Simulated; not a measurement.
# C5H10N: results and run times by method

C5H10N (SMILES C=CC=[N+](C)C) has 16 atoms, and is taken here with a charge of +1 and with spin multiplicity 1. A run at the CCSD(T)/def2-SVP level (134 basis functions) needed 20 s, on 4 threads of an Arm Neoverse V1. Every run below took under a minute.

Neighbour distances: C–N 1.30 to 1.48 Å, C–C 1.35 to 1.44 Å, C–H 1.09 to 1.10 Å. Single points, run with an electronic-structure code. Hardware for each run: 4 threads of an Arm Neoverse V1.

| Method | Basis | Energy (hartree) | Correlation energy (hartree) | Wall time | Notes |
| --- | --- | --- | --- | --- | --- |
| MP2 | def2-TZVPP (326 functions) | −250.48201 | −1.02090 | 7.8 s | 6 frozen orbitals |
| CCSD(T) | def2-SVP (134 functions) | −250.12625 | −0.93955 | 20 s | 6 frozen orbitals |

No ratio is drawn from the two times, since the runs differ in settings.

Another geometry was used too. Neighbour distances: C–N 1.29 to 1.44 Å, C–C 1.34 to 1.44 Å, C–H 1.08 to 1.09 Å. Single point, run with an electronic-structure code. Settings: def2-SVP (134 functions); no search from other starts. r²SCAN-D4 took 1.6 s on 4 threads of an Arm Neoverse V1. Result: energy −250.68288 hartree.

The CCSD(T)/def2-SVP run was launched with `dft run input.yaml --threads 4 --pin off --max-ram 7830MiB --events-out events.jsonl --progress --plain --runs-dir runs`.

Times are wall-clock times, each measured once on a host shared with other jobs, which makes it rough. The times of the program are those of a development build of December 2026. Unless noted, its times include a search for a lower state from other starts. Results belong to these settings; their convergence is not shown here.
